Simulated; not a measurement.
# What PBE and CCSD(T) cost for CH4FNSSi

CH4FNSSi (SMILES FC1N[SiH2]S1) has 9 atoms, and is taken here as neutral and with spin multiplicity 1. A run at the CCSD(T)/def2-TZVPP level (233 basis functions) took 2.1 min, on 4 threads of an Arm Neoverse V1.

Neighbour distances include: Si–S 2.13 Å, C–S 1.85 Å, Si–N 1.72 Å, C–F 1.38 Å. Single points, run with an electronic-structure code. Hardware for each run: 4 threads of an Arm Neoverse V1.

| Method | Basis | Energy (hartree) | Correlation energy (hartree) | HOMO–LUMO gap (eV) | Dipole (D) | Wall time | Notes |
| --- | --- | --- | --- | --- | --- | --- | --- |
| PBE-D4 | def2-TZVPP (233 functions) | −882.40550 | – | 4.66 | 2.59 | 2.4 s | also forces |
| r²SCAN-D4 | def2-TZVPP (233 functions) | −882.78225 | – | 5.30 | 2.71 | 6.0 s | also forces |
| B3LYP-D4 | def2-TZVPP (233 functions) | −882.97653 | – | 6.31 | 2.71 | 6.0 s | also forces |
| PBE0-D4 | def2-TZVPP (233 functions) | −882.47078 | – | 6.79 | – | 4.0 s |  |
| ωB97X-V | def2-TZVPP (233 functions) | −882.76091 | – | 11.19 | – | 8.0 s |  |
| B2PLYP | def2-TZVPP (233 functions) | −882.54807 | – | – | – | 6.0 s | 13 frozen orbitals |
| MP2 | def2-QZVPP (431 functions) | −881.69477 | −0.98350 | – | – | 27 s | 13 frozen orbitals |
| CCSD(T) | def2-TZVPP (233 functions) | −881.66617 | −0.98391 | – | – | 2.1 min | 13 frozen orbitals |

With matching settings and hardware, r²SCAN-D4/def2-TZVPP took about 2.5 times as long as PBE-D4/def2-TZVPP, and B3LYP-D4/def2-TZVPP about 2.5 times. No ratio to PBE-D4/def2-TZVPP is drawn for the other higher levels, since the runs differ in settings.

The CCSD(T)/def2-TZVPP run was launched with `dft run in.yaml --threads 4 --pin off --events-out ev --progress --plain --max-ram 10444MiB`.

Times are wall-clock times, each measured once on a shared host, where other jobs can slow it. The program was a development build of December 2026, and later builds may differ in speed. Unless noted, its times include a search for a lower state from other starts. Results belong to these settings; their convergence is not shown here.
